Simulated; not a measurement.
# How long does CCSD(T) take for GaSiNH4F?

GaSiNH4F has 8 atoms, and is taken here with a charge of +1 and with spin multiplicity 1. A run at the CCSD(T)/def2-SVP level (98 basis functions) needed 9.3 s, on 2 threads of an AMD EPYC 7R43 (Zen 3). Every run below took under ten seconds.

Neighbour distances: Si–F 1.66 Å, Si–N 1.77 Å, Si–H 1.47 Å, N–H 1.02 Å. No bond of normal length joins SiNH4F and Ga, which come within 2.49 Å. Single points, run with an electronic-structure code. Hardware for each run: 2 threads of an AMD EPYC 7R43 (Zen 3).
- PBE0 (def2-TZVPD, 210 functions; also forces): 8.1 s; energy −2370.75928 hartree, HOMO–LUMO gap 6.41 eV
- MP2 (def2-TZVPP, 208 functions; 16 frozen orbitals): 6.0 s; energy −2369.15645 hartree, correlation energy −0.77332 hartree
- CCSD(T) (def2-SVP, 98 functions; 16 frozen orbitals): 9.3 s; energy −2368.51016 hartree, correlation energy −0.67817 hartree

No ratio to PBE0/def2-TZVPD is drawn for MP2/def2-TZVPP or CCSD(T)/def2-SVP, since the runs differ in settings.

Another geometry was used too. Neighbour distances: Si–F 1.68 Å, Si–N 1.77 Å, Si–H 1.45 Å, N–H 1.02 Å. No bond of normal length joins SiNH4F and Ga, which come within 2.47 Å. Single point, computed with an electronic-structure code. Settings: def2-SVP (98 functions); no search from other starts. r²SCAN-D4 took 1.7 s on 2 threads of an AMD EPYC 7R43 (Zen 3). Result: energy −2370.63560 hartree, HOMO–LUMO gap 5.04 eV.

The CCSD(T)/def2-SVP run was launched with `dft run input.yaml --threads 2 --pin off --max-ram 4350MiB --events-out events.jsonl --progress --plain --runs-dir runs`.

Times are wall-clock times, each measured once on a shared host, where other jobs can slow it. The program was a development build of December 2026, and later builds may differ in speed. Unless noted, its times include a search for a lower state from other starts. Results belong to these settings; their convergence is not shown here.
